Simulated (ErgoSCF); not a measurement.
# How long does B3LYP take for C2H4N2O2?

C2H4N2O2 (SMILES NC(=O)C(N)=O) has 10 atoms, and is taken here as neutral and with spin multiplicity 3, which need not be its ground state. A run at the B3LYP/6-31G* level (92 basis functions) finished in 5.8 min in ErgoSCF, on 1 thread of an Arm Neoverse N1. Every run below took under ten minutes.

Neighbour distances: C–O 1.21 Å, C–N 1.34 Å, C–C 1.54 Å, N–H 1.00 to 1.01 Å. Single points, run with ErgoSCF 3.8. Settings: 6-31G* (92 functions); unrestricted. Hardware for each run: 1 thread of an Arm Neoverse N1.

| Method | Energy (hartree) | Wall time |
| --- | --- | --- |
| HF | −336.55124 | 4.2 min |
| B3LYP | −338.45319 | 5.8 min |

No cost ratio is given, since the runs differ in settings.

The B3LYP run was launched with `ergo ergo.in`.

Times are wall-clock times, each measured once on a host shared with other jobs, which makes it rough. Results belong to these settings; their convergence is not shown here.
